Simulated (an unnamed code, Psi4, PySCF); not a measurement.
# What PBE and CCSD(T) cost for SiH4O4

SiH4O4 has 9 atoms, and is taken here as neutral and with spin multiplicity 1. A run at the CCSD(T)/def2-QZVPP level (409 basis functions) needed 41 s in the unnamed code, on one NVIDIA H100 GPU and 2 threads of an AMD EPYC 7R13 (Zen 3).

Neighbour distances: Si–O 1.65 Å, O–H 0.96 Å. Single points, computed with the unnamed code. Each run used one NVIDIA H100 GPU and 2 threads of an AMD EPYC 7R13 (Zen 3).

| Method | Basis | Energy (hartree) | Wall time | Notes |
| --- | --- | --- | --- | --- |
| LDA | def2-TZVPP | −589.86343 | 2.7 s | also forces |
| PBE-D4 | def2-TZVPP | −592.70729 | 2.8 s | also forces |
| B97M-V | def2-TZVPP | −593.00437 | 4.6 s | also forces |
| r²SCAN-D4 | def2-TZVPP | −593.00612 | 3.0 s | also forces |
| B3LYP-D4 | def2-TZVPP | −593.20338 | 3.2 s | also forces |
| PBE0-D4 | def2-TZVPP | −592.73426 | 2.8 s | also forces |
| ωB97M-V | def2-TZVPP | −593.07260 | 4.9 s | also forces |
| B2PLYP | def2-TZVPP | −592.86880 | 3.3 s |  |
| MP2 | def2-TZVPP | −592.17986 | 3.1 s |  |
| CCSD(T) | def2-TZVPP | −592.22833 | 5.0 s |  |
| CCSD(T) | def2-QZVPP (409 functions) | −592.33823 | 41 s |  |

No ratio to PBE-D4/def2-TZVPP is drawn for the higher levels, because of different settings or a GPU on a shared host.

Another geometry was used too. Neighbour distances: Si–O 1.63 Å, O–H 0.96 Å. Single points, computed with the unnamed code. Settings: def2-SVP (94 functions). Each one ran with 1 thread of an Intel Xeon 6975P-C (Granite Rapids).

| Method | Energy (hartree) | Correlation energy (hartree) | HOMO–LUMO gap (eV) | Wall time | Notes |
| --- | --- | --- | --- | --- | --- |
| PBE | −592.18657 | – | 7.07 | 3.6 s |  |
| HF | −590.59052 | – | 17.86 | 1.7 s |  |
| RPA@PBE | −591.78267 | −1.23701 | – | 7.8 s | 9 frozen orbitals |

No ratio to PBE is drawn for RPA@PBE, because of possibly different loads on the hosts.

The geometry is the same as just above. Single points, run with Psi4 1.11. Settings: def2-SVP (94 functions).

| Method | Energy (hartree) | Correlation energy (hartree) | HOMO–LUMO gap (eV) | Notes |
| --- | --- | --- | --- | --- |
| SVWN5 | −589.36112 | – | 7.10 |  |
| r²SCAN | −592.49001 | – | 8.35 |  |
| HF | −590.59025 | – | 17.86 | density fitting |
| ωB97X-V | −592.51124 | – | 14.54 |  |
| DSD-PBEP86 | −591.83192 | – | – | 9 frozen orbitals; density fitting for correlation |
| MP2 | −591.42332 | −0.83280 | – | 9 frozen orbitals |
| MP3 | −591.43426 | −0.84374 | – | 9 frozen orbitals |
| CCSD(T) | −591.46215 | −0.87163 | – | 9 frozen orbitals |

MP2 gives 96 % of the correlation energy of CCSD(T).

Neighbour distances: Si–O 1.65 Å, O–H 0.96 Å. NMR calculations, computed with PySCF 2.14.0 (with in-house routines). Settings: pcSseg-2 (243 functions); density fitting. Hardware for each run: 1 thread of an Intel Xeon Platinum 8581C (Emerald Rapids).

| Method | Mean H shielding (ppm) | HOMO–LUMO gap (eV) |
| --- | --- | --- |
| PBE | 29.63 | 6.59 |
| B3LYP | 29.68 | 8.53 |

The CCSD(T)/def2-SVP run was launched with `python run.py`.

Times are wall-clock times, each measured once on a host shared with other jobs, which makes it rough. Other jobs may have used the GPU too. The unnamed code was a development build of December 2026, and later builds may differ in speed. Unless noted, its times include a search for a lower state from other starts. Results belong to these settings; their convergence is not shown here.
